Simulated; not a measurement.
# How long does HSE06 take for NbSi11N16?

The system is a supercell of composition NbSi11N16 with a charge of +1 per cell. A run at the HSE06 level (28 atoms, 1×1×1 shifted k mesh) took 10 s, on 8 threads of an AMD EPYC 7R43 (Zen 3), building on an earlier run. Every run below took under a minute.

Cell: 28 atoms, edges of 7.663, 7.663 and 5.852 Å, angles of 90°, 90° and 120°, 10.63 Å³ per atom. Single points with forces, computed with an electronic-structure code. Settings: a 1×1×1 shifted k mesh; no spin polarisation. Hardware for each run: 8 threads of an AMD EPYC 7R43 (Zen 3).
- LDA (plane waves to 420 eV with PAW (an earlier set)): 1.8 s; gap 2.79 eV, largest force 0.140 eV/Å
- PBE (plane waves to 550 eV with PAW (an earlier set)): 2.2 s; gap 2.87 eV, largest force 0.022 eV/Å
- r²SCAN (plane waves to 500 eV with PAW (an earlier set)): 2.9 s; gap 3.25 eV, largest force 0.133 eV/Å
- HSE06 (plane waves to 420 eV with PAW (an earlier set); started from an earlier run; also populations and analysis of states): 10 s; gap 4.25 eV, largest force 0.354 eV/Å

No ratio to PBE is drawn for r²SCAN or HSE06, since the runs differ in settings. From LDA to HSE06 the gap goes from 2.79 to 4.25 eV.

The HSE06 run was launched with `dft run input.yaml --threads 8 --pin off --max-ram 18841MiB --backend cpu --events-out ev --progress --plain --runs-dir out`.

Times are wall-clock times, each measured once on a host shared with other jobs, which makes it rough. The times of the program are those of a development build of December 2026. Gaps lie between the cell's highest filled and lowest empty level on the k mesh. The 1×1×1 mesh is coarse, and a denser one would cost more. The results hold for the settings shown, and need not be converged.
